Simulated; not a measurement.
# What HF and r²SCAN cost for C6H5NSe

C6H5NSe (SMILES C#Cc1cc(C)[se]n1) has 13 atoms, and is taken here as neutral and with spin multiplicity 1. A run at the r²SCAN-D4/def2-SVP level (155 basis functions) needed 3.3 s, on 4 threads of an Arm Neoverse V1. Every run below took under ten seconds.

Neighbour distances include: N–Se 1.77 Å, C–Se 1.87 Å, C–N 1.31 Å, C–C 1.20 to 1.49 Å. Single points, computed with an electronic-structure code. Each one ran with 4 threads of an Arm Neoverse V1.
- r²SCAN-D4 (def2-SVP, 155 functions; no search from other starts): 3.3 s; energy −2687.18529 hartree
- HF (STO-3G, 58 functions): 0.34 s; energy −2654.51875 hartree

No ratio is drawn from the two times, since the runs differ in settings.

The r²SCAN-D4/def2-SVP run was launched with `dft run input.yaml --threads 4 --pin off --max-ram 7830MiB --events-out events.jsonl --progress --plain --runs-dir runs`.

Each time is the wall time of a single run on a shared host, where other jobs can slow it. The program was a development build of December 2026, and later builds may differ in speed. Unless noted, its times include a search for a lower state from other starts. The results hold for the settings shown, and need not be converged.
